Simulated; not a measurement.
# The cost of calculations on C5H4ClNSe

C5H4ClNSe (SMILES C=C(Cl)c1cc[se]n1) has 12 atoms, and is taken here as neutral and with spin multiplicity 1. A run at the r²SCAN-D4/def2-SVP level (154 basis functions) needed 2.5 s, on 4 threads of an Arm Neoverse V1.

Neighbour distances include: N–Se 1.76 Å, C–Se 1.85 Å, C–Cl 1.74 Å, C–N 1.32 Å. Single points, computed with an electronic-structure code. Each run used 4 threads of an Arm Neoverse V1.

| Method | Basis | Energy (hartree) | Wall time | Notes |
| --- | --- | --- | --- | --- |
| r²SCAN-D4 | def2-SVP (154 functions) | −3108.60805 | 2.5 s | no search from other starts |
| HF | STO-3G (61 functions) | −3071.15240 | 0.34 s |  |

No cost ratio is given, since the runs differ in settings.

The r²SCAN-D4/def2-SVP run was launched with `dft run input.yaml --threads 4 --pin off --max-ram 7830MiB --events-out events.jsonl --progress --plain --runs-dir runs`.

Times are wall-clock times, each measured once on a shared host, where other jobs can slow it. The times of the program are those of a development build of December 2026. Unless noted, its times include a search for a lower state from other starts. The results hold for the settings shown, and need not be converged.
